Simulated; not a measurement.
What PBE and PBE0 cost for Mo3N3

Mo3N3 has 6 atoms, and is taken here with a charge of −1 and with spin multiplicity 3, which need not be its ground state. A run at the PBE0-D4/def2-TZVPD level (231 basis functions) needed 45 s, on 4 threads of an Arm Neoverse V1. Every run below took under five minutes.

Neighbour distances: Mo–Mo 2.68 to 3.03 Å, Mo–N 1.82 to 1.87 Å. Single points, computed with an electronic-structure code. Settings: def2-TZVPD (231 functions); unrestricted; no search from other starts; core potential. Hardware for each run: 4 threads of an Arm Neoverse V1.

Method     Energy (hartree)  Wall time  Notes
PBE-D4     −368.93930        27 s       started from an earlier run
r²SCAN-D4  −369.03014        60 s       started from an earlier run
PBE0-D4    −368.75481        45 s

No ratio to PBE-D4 is drawn for r²SCAN-D4 or PBE0-D4, because of different settings or a start from an earlier run. The highest filled level lies above zero in at least one run, where the extra charge is then held only by the finite basis. ⟨S²⟩ of the unrestricted determinant reaches 4.48, against 2.00 for a pure spin state.

The PBE0-D4 run was launched with:
    dft run in.yaml --threads 4 --pin off --events-out ev --progress --plain --max-ram 4787MiB

Times are wall-clock times, each measured once on a shared host, where other jobs can slow it. The program was a development build of December 2026, and later builds may differ in speed. Results belong to these settings; their convergence is not shown here.
